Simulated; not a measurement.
# C8H24N4Ti: results and run times by method

C8H24N4Ti has 37 atoms, and is taken here as neutral and with spin multiplicity 1. A run at the CCSD(T)/def2-SVP level (319 basis functions) needed 44 s, on one NVIDIA H100 GPU and 2 threads of an AMD EPYC 7R13 (Zen 3), building on an earlier run. Every run below took under a minute.

Neighbour distances: Ti–N 1.91 Å, Ti–C 2.88 Å, C–N 1.44 to 1.45 Å, C–H 1.10 to 1.11 Å. Single points, computed with an electronic-structure code. Settings: no search from other starts. Each one ran with one NVIDIA H100 GPU and 2 threads of an AMD EPYC 7R13 (Zen 3).

| Method | Basis | Energy (hartree) | Correlation energy (hartree) | HOMO–LUMO gap (eV) | Wall time | Notes |
| --- | --- | --- | --- | --- | --- | --- |
| PBE-D4 | def2-SVP (319 functions) | −1386.46902 | – | 3.09 | 3.6 s | started from an earlier run |
| r²SCAN-D4 | def2-TZVP (561 functions) | −1387.72058 | – | 3.42 | 4.9 s | density fitting; started from an earlier run |
| HF | 6-31G (183 functions) | −1382.85658 | – | 12.11 | 2.4 s |  |
| B3LYP-D4 | 6-31G (183 functions) | −1387.73701 | – | 4.85 | 3.9 s |  |
| PBE0-D4 | def2-SVP (319 functions) | −1386.54208 | – | 5.28 | 5.0 s | started from an earlier run |
| B2PLYP | def2-TZVP (561 functions) | −1387.37143 | – | – | 5.5 s | 17 frozen orbitals; density fitting; started from an earlier run |
| MP2 | def2-TZVP (561 functions) | −1385.96722 | −2.62806 | – | 7.0 s | 17 frozen orbitals; started from an earlier run |
| RPA@PBE | def2-TZVP (561 functions) | −1387.40231 | −4.25847 | – | 9.0 s | 17 frozen orbitals; started from an earlier run |
| CCSD(T) | def2-SVP (319 functions) | −1385.05465 | −2.40701 | – | 44 s | 17 frozen orbitals; started from an earlier run |

No ratio to PBE-D4/def2-SVP is drawn for the higher levels, because of different settings or a start from an earlier run.

The CCSD(T)/def2-SVP run was launched with `dft run in.yaml --threads 2 --pin off --events-out ev --progress --plain --max-ram 22528MiB --backend cuda --devices 0, --max-vram 18GiB`.

Times are wall-clock times, each measured once on a shared host, where other jobs can slow it. Other jobs may have used the GPU too. The program was a development build of December 2026, and later builds may differ in speed. The results hold for the settings shown, and need not be converged.
